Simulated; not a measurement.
What PBE and CCSD(T) cost for Si2P

Si2P has 3 atoms, and is taken here with a charge of +1 and with spin multiplicity 5, which need not be its ground state. A run at the CCSD(T)/def2-QZVPP level (210 basis functions) finished in 69 s, on 4 threads of an Arm Neoverse V1. Every run below took under five minutes.

Neighbour distances: Si–P 2.10 Å, Si–Si 2.23 Å. Single points, run with an electronic-structure code.

Method    Basis                       Energy (hartree)  Correlation energy (hartree)  Wall time  Hardware                                            Notes
PBE       cc-pVDZ (54 functions)      −919.43887        –                             6.5 s      1 thread, Arm Neoverse V1                           unrestricted
r²SCAN    cc-pVDZ (54 functions)      −919.80319        –                             18 s       1 thread, Arm Neoverse V1                           unrestricted
HF        cc-pVDZ (54 functions)      −918.22522        –                             3.5 s      1 thread, Arm Neoverse V1                           unrestricted
B3LYP     cc-pVDZ (54 functions)      −919.93369        –                             7.0 s      1 thread, Arm Neoverse V1                           unrestricted
PBE0      cc-pVDZ (54 functions)      −919.51577        –                             6.0 s      1 thread, Arm Neoverse V1                           unrestricted
ωB97M-V   cc-pVDZ (54 functions)      −919.82787        –                             29 s       1 thread, Arm Neoverse V1                           unrestricted
PBE-QIDH  cc-pVDZ (54 functions)      −919.22206        –                             10 s       1 thread, Arm Neoverse V1                           15 frozen orbitals; unrestricted
MP2       cc-pVDZ (54 functions)      −918.41505        −0.18983                      5.5 s      1 thread, Arm Neoverse V1                           15 frozen orbitals; unrestricted
RPA@PBE   cc-pVDZ (54 functions)      −918.59331        −0.39504                      9.5 s      1 thread, Arm Neoverse V1                           15 frozen orbitals; unrestricted
CCSD(T)   cc-pVDZ (54 functions)      −918.47135        −0.24614                      14 s       1 thread, Arm Neoverse V1                           15 frozen orbitals; unrestricted
CCSD(T)   cc-pVTZ (102 functions)     −918.55842        −0.30030                      11 s       1 × NVIDIA H100 + 2 threads, AMD EPYC 7R13 (Zen 3)  15 frozen orbitals; unrestricted; also forces
CCSD(T)   def2-QZVPP (210 functions)  −918.58685        −0.31704                      69 s       4 threads, Arm Neoverse V1                          15 frozen orbitals; unrestricted
CCSDT(Q)  cc-pVDZ (54 functions)      −918.47480        −0.24959                      50 s       1 thread, Arm Neoverse V1                           15 frozen orbitals; unrestricted
full CI   STO-3G (27 functions)       −907.91707        –                             4.7 s      1 thread, Arm Neoverse V1                           15 frozen orbitals; restricted open-shell

No ratio to PBE/cc-pVDZ is drawn for the higher levels, because of different hardware or settings or searches for a lower state. CCSDT(Q)/cc-pVDZ lies 3.45 millihartree below CCSD(T)/cc-pVDZ.

The CCSD(T)/def2-QZVPP run was launched with:
    dft run in.yaml --threads 4 --pin off --events-out ev --progress --plain --max-ram 9574MiB

Times are wall-clock times, each measured once on a host shared with other jobs, which makes it rough. Other jobs may have used the GPU too. The times of the program are those of a development build of December 2026. Unless noted, its times include a search for a lower state from other starts. Results belong to these settings; their convergence is not shown here.
